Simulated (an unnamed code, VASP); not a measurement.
# BeCu2P2: results and run times by method

The system is a crystal of composition BeCu2P2. A relaxation of cell and atoms at the r²SCAN level (5 atoms, 14×14×14 k mesh) took 68 s in the unnamed code, on 1 thread of an AMD EPYC 9R45 (Zen 5).

Starting cell: 5 atoms, space group I4/mmm, edges of 5.474 Å, angles of 139.5°, 139.5° and 58.6°, 13.71 Å³ per atom. Relaxation of cell and atoms, computed with the unnamed code. Settings: plane waves to 500 eV with PAW; a 14×14×14 k mesh; no spin polarisation. r²SCAN took 68 s on 1 thread of an AMD EPYC 9R45 (Zen 5). Result: relaxed volume 13.72 Å³/atom, no gap.

Starting cell: 5 atoms, space group I4/mmm, edges of 5.250 Å, angles of 138.7°, 138.7° and 59.9°, 12.48 Å³ per atom. Relaxation of cell and atoms, computed with VASP 6.6.1. Settings: plane waves to 600 eV with PAW (Be, Cu, P); an 8×8×8 k mesh; no spin polarisation; PBEsol. Result: relaxed volume 13.48 Å³/atom, no gap.

A busy host probably lengthened the run of PBEsol.

The r²SCAN run was launched with `dft run input.yaml --threads 1 --pin off --max-ram 2560MiB --backend cpu --events-out ev --progress --plain --runs-dir out`.

Times are wall-clock times, each measured once on a host shared with other jobs, which makes it rough. The unnamed code was a development build of December 2026, and later builds may differ in speed. Results belong to these settings; their convergence is not shown here.
